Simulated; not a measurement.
What PBE and PBE0 cost for YbN6H18

YbN6H18 has 25 atoms, and is taken here with a charge of +2 and with spin multiplicity 3, which need not be its ground state. A run at the PBE0-D4/def2-TZVP level (390 basis functions) needed 6.2 min, on 4 threads of an Arm Neoverse V1. Every run below took under ten minutes.

Neighbour distances: Yb–N 2.47 Å, N–H 1.04 Å. Single points, run with an electronic-structure code. Settings: def2-TZVP (390 functions); unrestricted; no search from other starts; core potential. Each run used 4 threads of an Arm Neoverse V1.

Method   Energy (hartree)  Wall time  Notes
BLYP-D4  −1498.41529       64 s       started from an earlier run
PBE-D4   −1498.29788       59 s       started from an earlier run
PBE0-D4  −1497.96192       6.2 min

No ratio to PBE-D4 is drawn for PBE0-D4, since the runs differ in settings.

The PBE0-D4 run was launched with:
    dft run in.yaml --threads 4 --pin off --events-out ev --progress --plain --max-ram 6963MiB

Each time is the wall time of a single run on a host shared with other jobs, which makes it rough. The program was a development build of December 2026, and later builds may differ in speed. Results belong to these settings; their convergence is not shown here.
